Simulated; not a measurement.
C2H6F2N2W: results and run times by method

C2H6F2N2W has 13 atoms, and is taken here with a charge of +1 and with spin multiplicity 2. A run at the CCSD(T)/def2-TZVPP level (326 basis functions) needed 2.8 min, on one NVIDIA H100 GPU and 2 threads of an AMD EPYC 7R13 (Zen 3).

Neighbour distances: W–F 1.88 Å, W–N 1.74 Å, C–N 1.42 Å, C–H 1.09 to 1.10 Å. Single points, run with an electronic-structure code. Settings: unrestricted; core potential. Each one ran with one NVIDIA H100 GPU and 2 threads of an AMD EPYC 7R13 (Zen 3).

Method     Basis                       Energy (hartree)  Correlation energy (hartree)  Wall time  Notes
PBE-D4     def2-TZVPP (326 functions)  −455.76871        –                             15 s
r²SCAN-D4  def2-TZVPP (326 functions)  −455.98294        –                             16 s
B3LYP-D4   def2-TZVPP (326 functions)  −456.16097        –                             13 s
PBE0-D4    def2-TZVPP (326 functions)  −455.69620        –                             14 s
ωB97M-V    def2-TZVPP (326 functions)  −455.87636        –                             23 s
B2PLYP     def2-TZVPP (326 functions)  −455.73718        –                             17 s       6 frozen orbitals
MP2        def2-QZVPP (603 functions)  −455.23940        −1.82478                      21 s       6 frozen orbitals
CCSD(T)    def2-TZVPP (326 functions)  −455.16881        −1.77340                      2.8 min    6 frozen orbitals

No ratio to PBE-D4/def2-TZVPP is drawn for the higher levels, because of different settings or searches for a lower state. ⟨S²⟩ of the unrestricted determinant reaches 1.23, against 0.75 for a pure spin state.

The CCSD(T)/def2-TZVPP run was launched with:
    dft run in.yaml --threads 2 --pin off --events-out ev --progress --plain --max-ram 32768MiB --backend cuda --devices 0, --max-vram 18GiB

Each time is the wall time of a single run on a host shared with other jobs, which makes it rough. Other jobs may have used the GPU too. The times of the program are those of a development build of December 2026. Unless noted, its times include a search for a lower state from other starts. The results hold for the settings shown, and need not be converged.
